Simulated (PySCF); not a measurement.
# C8H13AlO2 at 2 levels of theory: results, times and hardware

C8H13AlO2 (SMILES C1=[O+][AlH2-][O]C=C1C1CCCC1) has 24 atoms, and is taken here as neutral and with spin multiplicity 1. An NMR calculation at the PBE0/pcSseg-1 level (259 basis functions) finished in 68 s in PySCF, on 1 thread of an Arm Neoverse V1. Every run below took under five minutes.

Neighbour distances include: Al–O 1.86 to 1.87 Å, C–O 1.27 Å, C–C 1.40 to 1.55 Å, Al–H 1.59 Å. NMR calculations, computed with PySCF 2.14.0 (with in-house routines). Settings: pcSseg-1 (259 functions); density fitting. Each one ran with 1 thread of an Arm Neoverse V1.
- KT2: 1.7 min; mean C shielding 102.2 ppm, mean H shielding 28.10 ppm, HOMO–LUMO gap 2.80 eV
- PBE0 (continuum solvent, dichloromethane): 68 s; mean C shielding 99.2 ppm, mean H shielding 28.19 ppm, HOMO–LUMO gap 4.85 eV

No ratio is drawn from the two times, since the runs differ in settings.

Times are wall-clock times, each measured once on a host shared with other jobs, which makes it rough. Results belong to these settings; their convergence is not shown here.
